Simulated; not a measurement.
LaAu6: results and run times by method

LaAu6 has 7 atoms, and is taken here with a charge of +1 and with spin multiplicity 1. A run at the RPA@PBE/def2-TZVP level (280 basis functions) finished in 44 s, on 4 threads of an Arm Neoverse V1, building on an earlier run. Every run below took under a minute.

Neighbour distances: Au–Au 2.61 to 2.87 Å, La–Au 2.74 to 3.07 Å. Single points, computed with an electronic-structure code. Settings: def2-TZVP (280 functions); no search from other starts; core potential; started from an earlier run. Each run used 4 threads of an Arm Neoverse V1.

Method        Energy (hartree)  Correlation energy (hartree)  HOMO–LUMO gap (eV)  Wall time  Notes
PBE-D4        −846.37017        –                             1.45                14 s       also forces
r²SCAN-D4     −846.45042        –                             1.71                26 s
HF            −839.89563        –                             6.85                16 s
BHLYP-D4      −845.15500        –                             4.20                27 s
CAM-B3LYP-D4  −845.72041        –                             4.76                26 s
PBE0-D4       −846.03848        –                             2.86                26 s
MP2           −842.81082        −2.91519                      –                   23 s       no frozen orbitals
RPA@PBE       −843.37122        −3.63853                      –                   44 s       no frozen orbitals

No ratio to PBE-D4 is drawn for the higher levels, since the runs differ in settings.

The RPA@PBE run was launched with:
    dft run in.yaml --threads 4 --pin off --events-out ev --progress --plain --max-ram 4787MiB

Times are wall-clock times, each measured once on a shared host, where other jobs can slow it. The times of the program are those of a development build of December 2026. Results belong to these settings; their convergence is not shown here.
